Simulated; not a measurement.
# The cost of calculations on Ta3P3

Ta3P3 has 6 atoms, and is taken here as neutral and with spin multiplicity 5, which need not be its ground state. A run at the MP2/def2-TZVP level (231 basis functions) finished in 18 s, on 4 threads of an Arm Neoverse V1, building on an earlier run.

Neighbour distances: Ta–Ta 2.46 to 2.81 Å, Ta–P 2.44 to 2.72 Å, P–P 2.36 Å. Single points, run with an electronic-structure code. Settings: def2-TZVP (231 functions); unrestricted; no search from other starts; core potential; started from an earlier run. Hardware for each run: 4 threads of an Arm Neoverse V1.
- PBE-D4: 11 s; energy −1194.80364 hartree
- r²SCAN-D4: 29 s; energy −1195.15234 hartree
- PBE0-D4: 22 s; energy −1194.71964 hartree
- ωB97M-V: 1.7 min; energy −1194.75794 hartree
- B2PLYP (15 frozen orbitals): 43 s; energy −1194.39808 hartree
- MP2 (15 frozen orbitals): 18 s; energy −1192.78486 hartree, correlation energy −1.46946 hartree

No ratio to PBE-D4 is drawn for the higher levels, because of a start from an earlier run. ⟨S²⟩ of the unrestricted determinant reaches 7.33, against 6.00 for a pure spin state.

The MP2 run was launched with `dft run in.yaml --threads 4 --pin off --events-out ev --progress --plain --max-ram 4787MiB`.

Times are wall-clock times, each measured once on a shared host, where other jobs can slow it. The times of the program are those of a development build of December 2026. Results belong to these settings; their convergence is not shown here.
